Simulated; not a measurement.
# Ru3H6 at 3 levels of theory: results, times and hardware

Ru3H6 has 9 atoms, and is taken here with a charge of −1 and with spin multiplicity 2. A run at the PBE0-D4/def2-TZVPD level (174 basis functions) needed 19 s, on 4 threads of an Arm Neoverse V2, building on an earlier run.

Neighbour distances: Ru–Ru 2.37 Å, Ru–H 1.58 Å. Single points, computed with an electronic-structure code. Settings: def2-TZVPD (174 functions); unrestricted; no search from other starts; core potential; started from an earlier run. Hardware for each run: 4 threads of an Arm Neoverse V2.

| Method | Energy (hartree) | Wall time |
| --- | --- | --- |
| PBE-D4 | −288.41799 | 15 s |
| r²SCAN-D4 | −288.42917 | 40 s |
| PBE0-D4 | −288.23148 | 19 s |

No ratio to PBE-D4 is drawn for r²SCAN-D4 or PBE0-D4, because of a start from an earlier run. The highest filled level lies above zero in at least one run, where the extra charge is then held only by the finite basis. ⟨S²⟩ of the unrestricted determinant reaches 0.96, against 0.75 for a pure spin state.

The PBE0-D4 run was launched with `dft run in.yaml --threads 4 --pin off --events-out ev --progress --plain --max-ram 3916MiB`.

Times are wall-clock times, each measured once on a host shared with other jobs, which makes it rough. The program was a development build of December 2026, and later builds may differ in speed. The results hold for the settings shown, and need not be converged.
